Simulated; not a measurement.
Timings for CH5FGaN: PBE, CCSD(T) and more

CH5FGaN (SMILES [NH2][GaH][CH2]F) has 9 atoms, and is taken here as neutral and with spin multiplicity 1. A run at the CCSD(T)/def2-TZVPP level (211 basis functions) needed 69 s, on 4 threads of an Arm Neoverse V2. Every run below took under five minutes.

Neighbour distances include: Ga–N 1.82 Å, Ga–C 1.99 Å, C–F 1.39 Å, Ga–H 1.56 Å. Single points, computed with an electronic-structure code. Hardware for each run: 4 threads of an Arm Neoverse V2.

Method     Basis                       Energy (hartree)  Correlation energy (hartree)  HOMO–LUMO gap (eV)  Dipole (D)  Wall time  Notes
PBE-D4     def2-TZVPP (211 functions)  −2120.14271       –                             4.77                2.51        1.4 s      also forces
r²SCAN-D4  def2-TZVPP (211 functions)  −2120.54119       –                             5.32                2.53        2.6 s      also forces
PBE0-D4    def2-TZVPP (211 functions)  −2120.18943       –                             6.90                –           1.7 s
ωB97M-V    def2-TZVPP (211 functions)  −2120.47148       –                             10.97               2.49        6.5 s      also forces
ωB97X-V    def2-TZVPP (211 functions)  −2120.40842       –                             11.29               –           4.6 s
B2PLYP     def2-TZVPP (211 functions)  −2120.14921       –                             –                   –           2.8 s      12 frozen orbitals
MP2        def2-QZVPP (410 functions)  −2119.21650       −1.16924                      –                   –           11 s       12 frozen orbitals
CCSD(T)    def2-TZVPP (211 functions)  −2118.91841       −0.92101                      –                   –           69 s       12 frozen orbitals

At the same numerical settings on the same kind of machine, r²SCAN-D4/def2-TZVPP took about 1.8 times as long as PBE-D4/def2-TZVPP, and ωB97M-V/def2-TZVPP about 4.5 times. No ratio to PBE-D4/def2-TZVPP is drawn for the other higher levels, since the runs differ in settings.

The CCSD(T)/def2-TZVPP run was launched with:
    dft run in.yaml --threads 4 --pin off --events-out ev --progress --plain --max-ram 10444MiB

Each time is the wall time of a single run on a host shared with other jobs, which makes it rough. The times of the program are those of a development build of December 2026. Unless noted, its times include a search for a lower state from other starts. The results hold for the settings shown, and need not be converged.
